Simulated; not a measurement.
# Timings for SiH2TeO2: r²SCAN, CCSD(T) and more

SiH2TeO2 (SMILES O=[Si](O)[TeH]) has 6 atoms, and is taken here as neutral and with spin multiplicity 1. A run at the CCSD(T)/def2-TZVP level (161 basis functions) needed 51 s, on 2 threads of an Arm Neoverse V2.

Neighbour distances: Si–Te 2.45 Å, Si–O 1.53 to 1.64 Å, Te–H 1.66 Å, O–H 0.97 Å. Single points, run with an electronic-structure code. Settings: core potential. Each one ran with 2 threads of an Arm Neoverse V2.
- PBE0 (def2-TZVPD, 200 functions; also forces): 5.1 s; energy −709.06345 hartree, HOMO–LUMO gap 5.72 eV, dipole 3.54 D
- CCSD(T) (def2-TZVP, 161 functions; 11 frozen orbitals): 51 s; energy −708.04635 hartree, correlation energy −1.06248 hartree

No ratio is drawn from the two times, since the runs differ in settings.

Another geometry was used too. Neighbour distances: Si–Te 2.46 Å, Si–O 1.50 to 1.61 Å, Te–H 1.63 Å, O–H 0.95 Å. Single point, run with an electronic-structure code. Settings: def2-SVP (82 functions); no search from other starts; core potential. r²SCAN-D4 took 1.1 s on 2 threads of an Arm Neoverse V2. Result: energy −709.01938 hartree.

The CCSD(T)/def2-TZVP run was launched with `dft run input.yaml --threads 2 --pin off --max-ram 4350MiB --events-out events.jsonl --progress --plain --runs-dir runs`.

Times are wall-clock times, each measured once on a host shared with other jobs, which makes it rough. The times of the program are those of a development build of December 2026. Unless noted, its times include a search for a lower state from other starts. The results hold for the settings shown, and need not be converged.
